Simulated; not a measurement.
C5H7GeNO: results and run times by method

C5H7GeNO (SMILES O=Cc1cc[c]([GeH3])[nH]1) has 15 atoms, and is taken here as neutral and with spin multiplicity 1. A run at the r²SCAN-D4/def2-SVP level (165 basis functions) finished in 7.5 s, on 2 threads of an Arm Neoverse N1. Every run below took under ten seconds.

Neighbour distances include: Ge–C 1.93 Å, C–O 1.21 Å, C–N 1.35 to 1.37 Å, C–C 1.39 to 1.44 Å. Single points, computed with an electronic-structure code. Hardware for each run: 2 threads of an Arm Neoverse N1.

Method     Basis                     Energy (hartree)  HOMO–LUMO gap (eV)  Wall time  Notes
r²SCAN-D4  def2-SVP (165 functions)  −2401.02494       3.84                7.5 s      no search from other starts
HF         STO-3G (60 functions)     −2370.40964       –                   0.95 s

No ratio is drawn from the two times, since the runs differ in settings.

The r²SCAN-D4/def2-SVP run was launched with:
    dft run input.yaml --threads 2 --pin off --max-ram 5220MiB --events-out events.jsonl --progress --plain --runs-dir runs

Times are wall-clock times, each measured once on a shared host, where other jobs can slow it. The times of the program are those of a development build of December 2026. Unless noted, its times include a search for a lower state from other starts. The results hold for the settings shown, and need not be converged.
